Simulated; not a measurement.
# C6H6FNSi: results and run times by method

C6H6FNSi (SMILES N#CC(F)C1=C[SiH2]C=C1) has 15 atoms, and is taken here as neutral and with spin multiplicity 1. A run at the CCSD(T)/def2-SVP level (160 basis functions) needed 62 s, on 4 threads of an Arm Neoverse V1. Every run below took under five minutes.

Neighbour distances include: Si–C 1.88 Å, C–F 1.37 Å, C–N 1.16 Å, C–C 1.35 to 1.51 Å. Single points, run with an electronic-structure code. Each one ran with 4 threads of an Arm Neoverse V1.

| Method | Basis | Energy (hartree) | Correlation energy (hartree) | Wall time | Notes |
| --- | --- | --- | --- | --- | --- |
| MP2 | def2-TZVPP (374 functions) | −675.10929 | −1.48796 | 17 s | 13 frozen orbitals |
| CCSD(T) | def2-SVP (160 functions) | −674.38529 | −1.31093 | 62 s | 13 frozen orbitals |

No ratio is drawn from the two times, since the runs differ in settings.

Another geometry was used too. Neighbour distances include: Si–C 1.89 Å, C–F 1.38 Å, C–N 1.14 Å, C–C 1.34 to 1.51 Å. Single point, computed with an electronic-structure code. Settings: def2-SVP (160 functions); no search from other starts. r²SCAN-D4 took 2.6 s on 4 threads of an Arm Neoverse V1. Result: energy −675.64309 hartree.

The CCSD(T)/def2-SVP run was launched with `dft run input.yaml --threads 4 --pin off --max-ram 7830MiB --events-out events.jsonl --progress --plain --runs-dir runs`.

Times are wall-clock times, each measured once on a shared host, where other jobs can slow it. The program was a development build of December 2026, and later builds may differ in speed. Unless noted, its times include a search for a lower state from other starts. Results belong to these settings; their convergence is not shown here.
